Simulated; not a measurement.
What r²SCAN and HSE06 cost for GaSi62C64

The system is a supercell of composition GaSi62C64 with a charge of −2 per cell. A run at the HSE06 level (127 atoms, 1×1×1 shifted k mesh) finished in 68 s, on one NVIDIA H100 GPU and 4 threads of an AMD EPYC 7R13 (Zen 3). Every run below took under five minutes.

Cell: 127 atoms, edges of 12.388 Å, angles of 60°, 10.58 Å³ per atom. Single points with forces, run with an electronic-structure code. Settings: a 1×1×1 shifted k mesh; spin-polarised; total moment held. Each one ran with one NVIDIA H100 GPU and 4 threads of an AMD EPYC 7R13 (Zen 3).

Method  Basis                         Gap (eV)  Largest force (eV/Å)  Net moment (μB)  Wall time
r²SCAN  PAW (an earlier set), 500 eV  1.08      0.170                 1.00             13 s
HSE06   PAW (an earlier set), 420 eV  –         0.161                 –                68 s

No cost ratio is given, since the runs differ in settings. At one k point in this cell, the results of HSE06 may be off.

Times are wall-clock times, each measured once on a shared host, where other jobs can slow it. Other jobs may have used the GPU too. The times of the program are those of a development build of December 2026. With spin, its times can include a search for a lower state. Gaps lie between the cell's highest filled and lowest empty level on the k mesh. Results belong to these settings; their convergence is not shown here.
